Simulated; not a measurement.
# The cost of calculations on SiH3Se3Cl

SiH3Se3Cl (SMILES Cl[Si]([SeH])([SeH])[SeH]) has 8 atoms, and is taken here as neutral and with spin multiplicity 1. A run at the CCSD(T)/def2-TZVPP level (270 basis functions) needed 9.0 s, on one NVIDIA H100 GPU and 2 threads of an AMD EPYC 7R13 (Zen 3).

Neighbour distances: Si–Se 2.26 to 2.27 Å, Si–Cl 2.05 Å, Se–H 1.47 Å. Single points, computed with an electronic-structure code. Hardware for each run: 4 threads of an AMD EPYC 7R43 (Zen 3).

| Method | Basis | Energy (hartree) | Correlation energy (hartree) | HOMO–LUMO gap (eV) | Dipole (D) | Wall time | Notes |
| --- | --- | --- | --- | --- | --- | --- | --- |
| LDA | def2-TZVPP (270 functions) | −7943.42208 | – | 4.12 | – | 1.9 s |  |
| BLYP-D4 | def2-TZVPP (270 functions) | −7956.45003 | – | 4.12 | – | 2.8 s |  |
| B97M-V | def2-TZVPP (270 functions) | −7954.82483 | – | 4.83 | – | 13 s |  |
| r²SCAN-D4 | def2-TZVPP (270 functions) | −7956.24912 | – | 4.72 | 1.01 | 7.0 s | also forces |
| HSE06-D4 | def2-TZVPP (270 functions) | −7955.21651 | – | 5.41 | – | 7.5 s |  |
| PBE0-D4 | def2-TZVPP (270 functions) | −7955.22185 | – | 6.18 | – | 6.5 s |  |
| r²SCANh-D4 | def2-TZVPP (270 functions) | −7956.23702 | – | 5.43 | – | 9.5 s |  |
| B2PLYP | def2-TZVPP (270 functions) | −7954.94125 | – | – | – | 9.0 s | 37 frozen orbitals |
| MP2 | def2-TZVPP (270 functions) | −7951.00987 | −1.13038 | – | – | 7.0 s | 37 frozen orbitals |
| RPA@PBE | def2-TZVPP (270 functions) | −7951.54632 | −1.75073 | – | – | 6.5 s | 37 frozen orbitals |
| CCSD(T) | def2-SVP (147 functions) | −7949.71246 | −0.99222 | – | – | 25 s | 37 frozen orbitals |

With matching settings and hardware, B2PLYP/def2-TZVPP took about 4.9 times as long as LDA/def2-TZVPP, MP2/def2-TZVPP about 3.8 times and RPA@PBE/def2-TZVPP about 3.5 times. No ratio to LDA/def2-TZVPP is drawn for r²SCAN-D4/def2-TZVPP or CCSD(T)/def2-SVP, since the runs differ in settings.

Neighbour distances: Si–Se 2.26 to 2.27 Å, Si–Cl 2.05 Å, Se–H 1.47 Å. Single points, run with an electronic-structure code.

| Method | Basis | Energy (hartree) | Correlation energy (hartree) | HOMO–LUMO gap (eV) | Dipole (D) | Wall time | Hardware | Notes |
| --- | --- | --- | --- | --- | --- | --- | --- | --- |
| PBE-D4 | def2-TZVPP (270 functions) | −7954.92580 | – | 4.06 | 1.69 | 6.0 s | 2 threads, AMD EPYC 7R13 (Zen 3) | also forces |
| MP2 | def2-QZVPP (497 functions) | −7952.11434 | −2.07262 | – | – | 12 s | 1 × NVIDIA H100 + 2 threads, AMD EPYC 7R13 (Zen 3) | 37 frozen orbitals |
| CCSD(T) | def2-TZVPP (270 functions) | −7951.09242 | −1.21395 | – | – | 9.0 s | 1 × NVIDIA H100 + 2 threads, AMD EPYC 7R13 (Zen 3) | 37 frozen orbitals |

No ratio to PBE-D4/def2-TZVPP is drawn for MP2/def2-QZVPP or CCSD(T)/def2-TZVPP, since the runs differ in hardware and settings.

Neighbour distances at the start: Si–Se 2.31 to 2.33 Å, Si–Cl 2.02 Å, Se–H 1.44 Å. Geometry optimisation, run with an electronic-structure code. Settings: def2-TZVP (236 functions). PBE0-D4 took 50 s on one NVIDIA H100 GPU and 2 threads of an AMD EPYC 7R13 (Zen 3). Result: energy −7955.21950 hartree, dipole 1.83 D.

The CCSD(T)/def2-TZVPP run was launched with `dft run in.yaml --threads 2 --pin off --events-out ev --progress --plain --max-ram 32768MiB --backend cuda --devices 0, --max-vram 18GiB`.

Each time is the wall time of a single run on a shared host, where other jobs can slow it. Other jobs may have used the GPU too. The program was a development build of December 2026, and later builds may differ in speed. Unless noted, its times include a search for a lower state from other starts. The results hold for the settings shown, and need not be converged.
